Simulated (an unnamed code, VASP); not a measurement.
# What PBE and r²SCAN cost for CeRuSi

The system is a crystal of composition CeRuSi. A run at the r²SCAN level (6 atoms, 4×4×3 shifted k mesh) needed 16 min in VASP, with 1 MPI rank on an AMD EPYC (Zen 5).

Cell: 6 atoms, space group P4/nmm, edges of 4.207, 4.207 and 6.910 Å, angles of 90°, 20.38 Å³ per atom. Single point with forces, stress and populations, run with VASP 6.6.1. Settings: plane waves to 800 eV with PAW (Ce, Ru_pv, Si); a 4×4×3 shifted k mesh; spin-polarised. r²SCAN took 16 min with 1 MPI rank on an AMD EPYC (Zen 5). Result: no gap, pressure −2.0 GPa, largest force 0.335 eV/Å.

The time of r²SCAN includes a first step with PBE, which took 3.8 min.

Another cell: 6 atoms, space group P4/nmm, edges of 4.198, 4.198 and 6.896 Å, angles of 90°, 20.26 Å³ per atom. Single point with forces and stress, run with the unnamed code. Settings: plane waves to 420 eV with PAW; a 4×4×3 k mesh; no spin polarisation; PBE. Result: no gap, pressure 0.1 GPa, largest force 0.616 eV/Å.

The forces show that the atoms are well away from equilibrium.

Each step of the r²SCAN run was launched with `mpirun -np 1 vasp_std > vasp.out`.

Each time is the wall time of a single run on a host shared with other jobs, which makes it rough. Some runs may not have reached the lowest state. The results hold for the settings shown, and need not be converged.
